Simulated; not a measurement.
# CHFGeSi: results and run times by method

CHFGeSi has 5 atoms, and is taken here as neutral and with spin multiplicity 1. A run at the CCSD(T)/def2-TZVP level (153 basis functions) took 79 s, on 1 thread of an AMD EPYC 7R43 (Zen 3). Every run below took under five minutes.

Neighbour distances include: Ge–Si 2.85 Å, Ge–F 2.18 Å, Ge–C 1.85 Å, Si–F 1.78 Å. Single points, computed with an electronic-structure code. Hardware for each run: 1 thread of an AMD EPYC 7R43 (Zen 3).
- PBE0 (def2-TZVPD, 183 functions; also forces): 14 s; energy −2504.56938 hartree, HOMO–LUMO gap 3.83 eV, dipole 1.79 D
- CCSD(T) (def2-TZVP, 153 functions; 16 frozen orbitals): 79 s; energy −2503.00983 hartree, correlation energy −0.77586 hartree

No ratio is drawn from the two times, since the runs differ in settings.

The CCSD(T)/def2-TZVP run was launched with `dft run input.yaml --threads 1 --pin off --max-ram 2610MiB --events-out events.jsonl --progress --plain --runs-dir runs`.

Times are wall-clock times, each measured once on a host shared with other jobs, which makes it rough. The program was a development build of December 2026, and later builds may differ in speed. Unless noted, its times include a search for a lower state from other starts. Results belong to these settings; their convergence is not shown here.
